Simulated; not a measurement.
What PBE and CCSD(T) cost for SiH6O4

SiH6O4 has 11 atoms, and is taken here as neutral and with spin multiplicity 1. A run at the CCSD(T)/def2-TZVPP level (250 basis functions) took 57 s, on 8 threads of an Intel Xeon Platinum 8488C (Sapphire Rapids). Every run below took under a minute.

Neighbour distances: Si–O 1.64 to 1.84 Å, Si–H 1.73 Å, O–H 0.96 to 1.12 Å. The geometry comes from a search for a transition state. Single points, computed with an electronic-structure code. Hardware for each run: 8 threads of an Intel Xeon Platinum 8488C (Sapphire Rapids).

Method     Basis                       Energy (hartree)  Correlation energy (hartree)  HOMO–LUMO gap (eV)  Wall time  Notes
LDA        def2-TZVPP (250 functions)  −590.94300        –                             –                   0.70 s
PBE-D4     def2-TZVPP (250 functions)  −593.79857        –                             –                   0.95 s
B97M-V     def2-TZVPP (250 functions)  −594.09423        –                             –                   2.4 s
r²SCAN-D4  def2-TZVPP (250 functions)  −594.09631        –                             –                   1.4 s
HF         STO-3G (35 functions)       −584.36731        –                             –                   0.10 s
B3LYP-D4   def2-TZVPP (250 functions)  −594.29554        –                             –                   1.1 s
PBE0-D4    def2-TZVPP (250 functions)  −593.82325        –                             8.56                1.3 s
ωB97M-V    def2-TZVPP (250 functions)  −594.14949        –                             –                   2.7 s
B2PLYP     def2-TZVPP (250 functions)  −593.94891        –                             –                   2.6 s      9 frozen orbitals
MP2        def2-QZVPP (478 functions)  −593.37209        −1.22433                      –                   10 s       9 frozen orbitals
RPA@PBE    def2-TZVPP (250 functions)  −593.79591        −1.73971                      –                   2.5 s      9 frozen orbitals
CCSD(T)    def2-TZVPP (250 functions)  −593.31183        −1.18858                      –                   57 s       9 frozen orbitals

With matching settings and hardware, B2PLYP/def2-TZVPP took about 1.1 times as long as B97M-V/def2-TZVPP, RPA@PBE/def2-TZVPP about as long and CCSD(T)/def2-TZVPP about 24 times. No ratio to B97M-V/def2-TZVPP is drawn for MP2/def2-QZVPP, since the runs differ in settings.

The CCSD(T)/def2-TZVPP run was launched with:
    dft run in.yaml --threads 8 --pin off --events-out ev --progress --plain --max-ram 19148MiB

Each time is the wall time of a single run on a shared host, where other jobs can slow it. The times of the program are those of a development build of December 2026. Unless noted, its times include a search for a lower state from other starts. The results hold for the settings shown, and need not be converged.
